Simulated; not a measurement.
# Timings for Th2PtC2: LDA, r²SCAN and more

The system is a crystal of composition Th2PtC2. A run at the r²SCAN level (5 atoms, 10×10×10 k mesh) needed 32 s, on 4 threads of an Arm Neoverse N1. Every run below took under a minute.

Cell: 5 atoms, space group I4/mmm, edges of 6.985 Å, angles of 148.7°, 148.7° and 44.9°, 18.35 Å³ per atom. Single points with forces, stress and populations, run with an electronic-structure code. Settings: a 10×10×10 k mesh; no spin polarisation. Hardware for each run: 4 threads of an Arm Neoverse N1.
- LDA (plane waves to 420 eV with PAW): 10 s; no gap, pressure −7.6 GPa, largest force 0.219 eV/Å
- PBEsol (plane waves to 420 eV with PAW): 10 s; no gap, pressure −4.9 GPa, largest force 0.158 eV/Å
- r²SCAN (plane waves to 500 eV with PAW; also fields on a grid): 32 s; no gap, pressure −0.1 GPa, largest force 0.063 eV/Å

No ratio to LDA is drawn for r²SCAN, since the runs differ in settings.

The r²SCAN run was launched with `dft run input.yaml --threads 4 --pin off --max-ram 6144MiB --backend cpu --events-out ev --progress --plain --runs-dir out`.

Times are wall-clock times, each measured once on a shared host, where other jobs can slow it. The program was a development build of December 2026, and later builds may differ in speed. The results hold for the settings shown, and need not be converged.
